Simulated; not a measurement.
# How long does CCSD(T) take for Si3HClF?

Si3HClF (SMILES F[Si]1=[Si][SiH]1Cl) has 6 atoms, and is taken here as neutral and with spin multiplicity 2. A run at the CCSD(T)/def2-SVP level (91 basis functions) took 12 s, on 2 threads of an Intel Xeon 6975P-C (Granite Rapids). Every run below took under a minute.

Neighbour distances: Si–Cl 2.09 Å, Si–Si 2.18 to 2.37 Å, Si–F 1.64 Å, Si–H 1.51 Å. Single points, computed with an electronic-structure code. Settings: unrestricted. Each one ran with 2 threads of an Intel Xeon 6975P-C (Granite Rapids).
- MP2 (def2-TZVPP, 213 functions; 21 frozen orbitals): 20 s; energy −1427.15458 hartree, correlation energy −0.74910 hartree
- CCSD(T) (def2-SVP, 91 functions; 21 frozen orbitals): 12 s; energy −1426.44283 hartree, correlation energy −0.63868 hartree

No cost ratio is given, since the runs differ in settings. ⟨S²⟩ of the unrestricted determinant reaches 0.94, against 0.75 for a pure spin state.

The CCSD(T)/def2-SVP run was launched with `dft run input.yaml --threads 2 --pin off --max-ram 4350MiB --events-out events.jsonl --progress --plain --runs-dir runs`.

Each time is the wall time of a single run on a host shared with other jobs, which makes it rough. The program was a development build of December 2026, and later builds may differ in speed. Unless noted, its times include a search for a lower state from other starts. Results belong to these settings; their convergence is not shown here.
